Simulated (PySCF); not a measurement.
# C4H7: results and run times by method

C4H7 (SMILES [CH2]CC=C) has 11 atoms, and is taken here as neutral and with spin multiplicity 2. A run at the PBE0-D3(BJ)/def2-TZVP level (166 basis functions) needed 12 s in PySCF, on 1 thread of an Arm Neoverse V1.

Neighbour distances: C–C 1.33 to 1.50 Å, C–H 1.09 to 1.11 Å. Single points, run with PySCF 2.14.0 (with in-house routines). Settings: def2-TZVP (166 functions); unrestricted; density fitting. Each one ran with 1 thread of an Arm Neoverse V1.

| Method | Energy (hartree) | Dipole (D) | Wall time |
| --- | --- | --- | --- |
| BLYP-D3(BJ) | −156.53286 | 0.32 | 14 s |
| r²SCAN-D3(BJ) | −156.50593 | 0.32 | 40 s |
| M06-2X | −156.51874 | 0.28 | 29 s |
| PBE0-D3(BJ) | −156.41075 | 0.30 | 12 s |

At the same numerical settings on the same kind of machine, PBE0-D3(BJ) took about 0.89 times as long as BLYP-D3(BJ). A ratio under one can come from fewer iterations or a quieter host. No ratio to BLYP-D3(BJ) is drawn for r²SCAN-D3(BJ) or M06-2X, since the runs differ in settings.

Times are wall-clock times, each measured once on a shared host, where other jobs can slow it. Results belong to these settings; their convergence is not shown here.
